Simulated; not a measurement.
# GaBSiH3OF at 2 levels of theory: results, times and hardware

GaBSiH3OF has 8 atoms, and is taken here as neutral and with spin multiplicity 1. A run at the r²SCAN-D4/def2-SVP level (107 basis functions) needed 0.94 s, on 2 threads of an Intel Xeon 6975P-C (Granite Rapids). Every run below took under ten seconds.

Neighbour distances include: Ga–O 2.08 Å, Si–O 1.56 Å, B–Si 1.98 Å, B–F 1.55 Å. Single points, computed with an electronic-structure code. Hardware for each run: 2 threads of an Intel Xeon 6975P-C (Granite Rapids).

| Method | Basis | Energy (hartree) | HOMO–LUMO gap (eV) | Wall time | Notes |
| --- | --- | --- | --- | --- | --- |
| r²SCAN-D4 | def2-SVP (107 functions) | −2415.51939 | 3.79 | 0.94 s | no search from other starts |
| HF | STO-3G (45 functions) | −2384.47327 | – | 0.82 s |  |

No ratio is drawn from the two times, since the runs differ in settings.

The r²SCAN-D4/def2-SVP run was launched with `dft run input.yaml --threads 2 --pin off --max-ram 4350MiB --events-out events.jsonl --progress --plain --runs-dir runs`.

Times are wall-clock times, each measured once on a shared host, where other jobs can slow it. The times of the program are those of a development build of December 2026. Unless noted, its times include a search for a lower state from other starts. The results hold for the settings shown, and need not be converged.
